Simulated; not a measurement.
# The cost of calculations on CaZn2P2

The system is a crystal of composition CaZn2P2. A relaxation of cell and atoms at the r²SCAN+rVV10 level (10 atoms, 4×4×4 k mesh) took 37 s, on 4 threads of an AMD EPYC 7R43 (Zen 3). Every run below took under a minute.

Starting cell: 10 atoms, space group I4/mcm, edges of 6.434 Å, angles of 107.6°, 107.6° and 113.3°, 20.44 Å³ per atom. Relaxation of cell and atoms, run with an electronic-structure code. Settings: plane waves to 500 eV with PAW; a 4×4×4 k mesh; no spin polarisation. r²SCAN+rVV10 took 37 s on 4 threads of an AMD EPYC 7R43 (Zen 3). Result: relaxed volume 20.88 Å³/atom, gap 0.87 eV.

Starting cell: 10 atoms, space group I4/mcm, edges of 6.343 Å, angles of 115.8°, 115.8° and 97.5°, 19.03 Å³ per atom. Relaxation of cell and atoms, computed with an electronic-structure code. Settings: plane waves to 420 eV with PAW; a 4×4×4 k mesh; no spin polarisation. PBEsol took 26 s on 4 threads of an AMD EPYC 7R43 (Zen 3). Result: relaxed volume 20.44 Å³/atom, gap 0.40 eV.

The r²SCAN+rVV10 run was launched with `dft run input.yaml --threads 4 --pin off --max-ram 4608MiB --backend cpu --events-out ev --progress --plain --runs-dir out`.

Each time is the wall time of a single run on a shared host, where other jobs can slow it. The program was a development build of December 2026, and later builds may differ in speed. Gaps are read on the k mesh, which can miss the band edges. Results belong to these settings; their convergence is not shown here.
